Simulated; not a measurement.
# Timings for Cd13H30S13: PBE, PBE0 and more

Cd13H30S13 has 56 atoms, and is taken here as neutral and with spin multiplicity 1. A run at the PBE0-D4/def2-TZVP level (1181 basis functions) finished in 11 s, on one NVIDIA H100 GPU and 11 threads of an AMD EPYC 7R13 (Zen 3), building on an earlier run. Every run below took under a minute.

Neighbour distances: Cd–Cd 3.21 Å, Cd–S 2.50 to 3.04 Å, Cd–H 1.67 to 1.99 Å, S–H 1.35 to 1.38 Å. Single points, computed with an electronic-structure code. Settings: def2-TZVP (1181 functions); no search from other starts; density fitting; core potential; started from an earlier run. Each one ran with one NVIDIA H100 GPU and 11 threads of an AMD EPYC 7R13 (Zen 3).
- PBE-D4 (also forces): 11 s; energy −7373.91705 hartree, HOMO–LUMO gap 3.22 eV, dipole 6.24 D
- r²SCAN-D4 (also forces): 11 s; energy −7376.52053 hartree, HOMO–LUMO gap 3.66 eV, dipole 6.51 D
- PBE0-D4: 11 s; energy −7374.24159 hartree, HOMO–LUMO gap 4.99 eV

No ratio to PBE-D4 is drawn for r²SCAN-D4 or PBE0-D4, because of different settings or a start from an earlier run.

The PBE0-D4 run was launched with `dft run in.yaml --threads 11 --pin off --events-out ev --progress --plain --max-ram 174080MiB --backend cuda --devices 0, --max-vram 75GiB`.

Each time is the wall time of a single run on a host shared with other jobs, which makes it rough. The program was a development build of December 2026, and later builds may differ in speed. Results belong to these settings; their convergence is not shown here.
